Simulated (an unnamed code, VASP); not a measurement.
# What PBE and G₀W₀@PBE cost for CuI

The system is a crystal of composition CuI. A run at the G₀W₀@PBE level (2 atoms, 3×3×3 k mesh) took 51 min in VASP, with 1 MPI rank on an Intel Xeon Platinum 8259CL (Cascade Lake).

Cell: 2 atoms, space group Fm-3m, edges of 4.048 Å, angles of 60°, 23.44 Å³ per atom. Single points, computed with VASP 6.6.1. Settings: no spin polarisation.

| Method | Basis | k mesh | Gap (eV) | Pressure (GPa) | Wall time | Hardware | Notes |
| --- | --- | --- | --- | --- | --- | --- | --- |
| PBE | PAW (Cu, I), 520 eV | 4×4×4 | none | 0.7 | 16 s | 1 MPI rank, Intel Xeon 6975P-C (Granite Rapids) |  |
| r²SCAN | PAW (Cu, I), 520 eV | 4×4×4 | none | −0.3 | 70 s | 1 MPI rank, Intel Xeon 6975P-C (Granite Rapids) |  |
| HSE06 | PAW (Cu, I), 520 eV | 6×6×6 | 0.93 | 0.8 | 21 min | 1 MPI rank, Intel Xeon Platinum 8488C (Sapphire Rapids) | PRECFOCK = Fast |
| G₀W₀@PBE | PAW (Cu_GW, I_GW), 500 eV | 3×3×3 | 1.51 | – | 51 min | 1 MPI rank, Intel Xeon Platinum 8259CL (Cascade Lake) | 123 bands; screening to 150 eV; low-scaling algorithm; PRECFOCK = Fast |

At the same numerical settings on the same kind of machine, r²SCAN took about 4.3 times as long as PBE. No ratio to PBE is drawn for HSE06 or G₀W₀@PBE, since the runs differ in hardware and settings. The 1.51 eV of G₀W₀@PBE is a quasiparticle gap; its starting point has 0.95 eV. The times of r²SCAN and HSE06 include a first step with PBE, which took 13 s and 7.6 s. Of the 51 min for G₀W₀@PBE, the GW step itself took 50 min.

Another cell: 2 atoms, space group Fm-3m, edges of 4.039 Å, angles of 60°, 23.30 Å³ per atom. Single points with forces and stress, run with the unnamed code. Settings: no spin polarisation.

| Method | Basis | k mesh | Gap (eV) | Pressure (GPa) | Notes |
| --- | --- | --- | --- | --- | --- |
| PBE | PAW, 420 eV | 8×8×8 | none | 0.7 | also bands on a path |
| r²SCAN | PAW, 500 eV | 6×6×6 | none | −0.1 |  |
| HSE06 | PAW, 420 eV | 4×4×4 | 0.94 | 1.9 |  |

No ratio to PBE is drawn for r²SCAN or HSE06, since the runs differ in hardware and settings.

Each step of the G₀W₀@PBE run was launched with `mpirun -np 1 vasp_std > vasp.out`.

Each time is the wall time of a single run on a shared host, where other jobs can slow it. Gaps are read on the k mesh, which can miss the band edges. The 4×4×4 mesh is coarse, and a denser one would cost more. Results belong to these settings; their convergence is not shown here.
